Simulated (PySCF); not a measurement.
# C3H12Ge2 at 3 levels of theory: results, times and hardware

C3H12Ge2 (SMILES CC[CH2][GeH2][GeH3]) has 17 atoms, and is taken here as neutral and with spin multiplicity 1. An NMR calculation at the PBE0/pcSseg-1 level (193 basis functions) needed 77 s in PySCF, on 1 thread of an AMD EPYC.

Neighbour distances include: Ge–Ge 2.38 Å, Ge–C 1.98 Å, C–C 1.52 Å, Ge–H 1.50 to 1.51 Å. NMR calculations, computed with PySCF 2.14.0 (with in-house routines). Settings: density fitting.

| Method | Basis | Mean C shielding (ppm) | Mean H shielding (ppm) | HOMO–LUMO gap (eV) | Wall time | Hardware | Notes |
| --- | --- | --- | --- | --- | --- | --- | --- |
| KT3 | STO-3G (63 functions) | 210.6 | 32.18 | 8.73 | 12 s | 1 thread, Arm Neoverse V1 | also field gradients |
| PBE0 | pcSseg-1 (193 functions) | 165.1 | 29.61 | 8.57 | 77 s | 1 thread, AMD EPYC |  |
| ωB97X-D | STO-3G (63 functions) | 216.9 | 32.19 | 15.15 | 11 s | 1 thread, Arm Neoverse V1 | also field gradients |

With matching settings and hardware, ωB97X-D/STO-3G took about 0.90 times as long as KT3/STO-3G. A ratio under one can come from fewer iterations or a quieter host. No ratio to KT3/STO-3G is drawn for PBE0/pcSseg-1, since the runs differ in hardware and settings.

Times are wall-clock times, each measured once on a shared host, where other jobs can slow it. Results belong to these settings; their convergence is not shown here.
